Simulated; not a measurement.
# InGaN2: results and run times by method

InGaN2 has 4 atoms, and is taken here with a charge of +1 and with spin multiplicity 2. A run at the PBE0-D4/def2-TZVP level (160 basis functions) needed 4.6 s, on 2 threads of an Intel Xeon Platinum 8488C (Sapphire Rapids), building on an earlier run. Every run below took under a minute.

Neighbour distances: In–N 2.45 Å, Ga–N 2.19 Å, N–N 1.24 Å. Single points, computed with an electronic-structure code. Settings: def2-TZVP (160 functions); unrestricted; core potential. Each run used 2 threads of an Intel Xeon Platinum 8488C (Sapphire Rapids).
- PBE-D4 (no search from other starts; started from an earlier run): 2.8 s; energy −2223.90498 hartree
- r²SCAN-D4 (no search from other starts; started from an earlier run): 5.0 s; energy −2224.29493 hartree
- PBE0-D4 (no search from other starts; started from an earlier run): 4.6 s; energy −2223.92265 hartree
- ωB97M-V (also forces): 15 s; energy −2224.12173 hartree

No ratio to PBE-D4 is drawn for r²SCAN-D4, PBE0-D4 or ωB97M-V, because of different settings or a start from an earlier run.

The PBE0-D4 run was launched with `dft run in.yaml --threads 2 --pin off --events-out ev --progress --plain --max-ram 4352MiB`.

Times are wall-clock times, each measured once on a shared host, where other jobs can slow it. The times of the program are those of a development build of December 2026. Unless noted, its times include a search for a lower state from other starts. The results hold for the settings shown, and need not be converged.
